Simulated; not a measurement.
# C2H8BClOSi at 2 levels of theory: results, times and hardware

C2H8BClOSi (SMILES CC([SiH3])(Cl)BO) has 14 atoms, and is taken here as neutral and with spin multiplicity 1. A geometry optimisation at the B3LYP-D4/STO-3G level (46 basis functions) took 2.2 min, on 1 thread of an Arm Neoverse V1. Every run below took under ten minutes.

Neighbour distances at the start include: C–Cl 1.74 Å, Si–C 1.86 Å, B–O 1.47 Å, C–C 1.49 Å. Geometry optimisations, computed with an electronic-structure code. Each run used 1 thread of an Arm Neoverse V1.
- r²SCAN (6-31G, 78 functions): 4.8 min; energy −930.53830 hartree, dipole 3.08 D
- B3LYP-D4 (STO-3G, 46 functions): 2.2 min; energy −920.22700 hartree, dipole 1.42 D

No ratio is drawn from the two times, since the runs differ in settings.

The B3LYP-D4/STO-3G run was launched with `dft run input.yaml --threads 1 --pin off --max-ram 2048MiB --backend cpu --events-out ev --progress --plain --runs-dir out`.

Times are wall-clock times, each measured once on a host shared with other jobs, which makes it rough. The program was a development build of December 2026, and later builds may differ in speed. Unless noted, its times include a search for a lower state from other starts. Results belong to these settings; their convergence is not shown here.
